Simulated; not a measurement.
# Timings for CH5AlSeSi: PBE, CCSD(T) and more

CH5AlSeSi (SMILES [SeH][SiH]1[CH2][AlH]1) has 9 atoms, and is taken here as neutral and with spin multiplicity 1. A run at the CCSD(T)/def2-TZVPP level (233 basis functions) finished in 1.7 min, on 4 threads of an Arm Neoverse V1.

Neighbour distances include: Si–Se 2.29 Å, Al–Si 2.33 Å, Si–C 1.90 Å, Al–C 1.96 Å. Single points, computed with an electronic-structure code. Each one ran with 4 threads of an Arm Neoverse V1.

| Method | Basis | Energy (hartree) | Correlation energy (hartree) | HOMO–LUMO gap (eV) | Dipole (D) | Wall time | Notes |
| --- | --- | --- | --- | --- | --- | --- | --- |
| PBE-D4 | def2-TZVPP (233 functions) | −2973.90017 | – | 2.35 | 1.98 | 2.6 s | also forces |
| r²SCAN-D4 | def2-TZVPP (233 functions) | −2974.50868 | – | 2.76 | 2.14 | 5.5 s | also forces |
| PBE0-D4 | def2-TZVPP (233 functions) | −2974.03346 | – | 4.05 | – | 3.1 s |  |
| ωB97M-V | def2-TZVPP (233 functions) | −2974.39273 | – | 7.63 | 2.25 | 12 s | also forces |
| ωB97X-V | def2-TZVPP (233 functions) | −2974.27369 | – | 8.08 | – | 8.5 s |  |
| B2PLYP | def2-TZVPP (233 functions) | −2973.93512 | – | – | – | 5.5 s | 20 frozen orbitals |
| MP2 | def2-QZVPP (436 functions) | −2972.50727 | −0.97049 | – | – | 22 s | 20 frozen orbitals |
| CCSD(T) | def2-TZVPP (233 functions) | −2972.18358 | −0.71150 | – | – | 1.7 min | 20 frozen orbitals |

With matching settings and hardware, r²SCAN-D4/def2-TZVPP took about 2.2 times as long as PBE-D4/def2-TZVPP, and ωB97M-V/def2-TZVPP about 4.7 times. No ratio to PBE-D4/def2-TZVPP is drawn for the other higher levels, since the runs differ in settings.

The CCSD(T)/def2-TZVPP run was launched with `dft run in.yaml --threads 4 --pin off --events-out ev --progress --plain --max-ram 10444MiB`.

Each time is the wall time of a single run on a shared host, where other jobs can slow it. The program was a development build of December 2026, and later builds may differ in speed. Unless noted, its times include a search for a lower state from other starts. The results hold for the settings shown, and need not be converged.
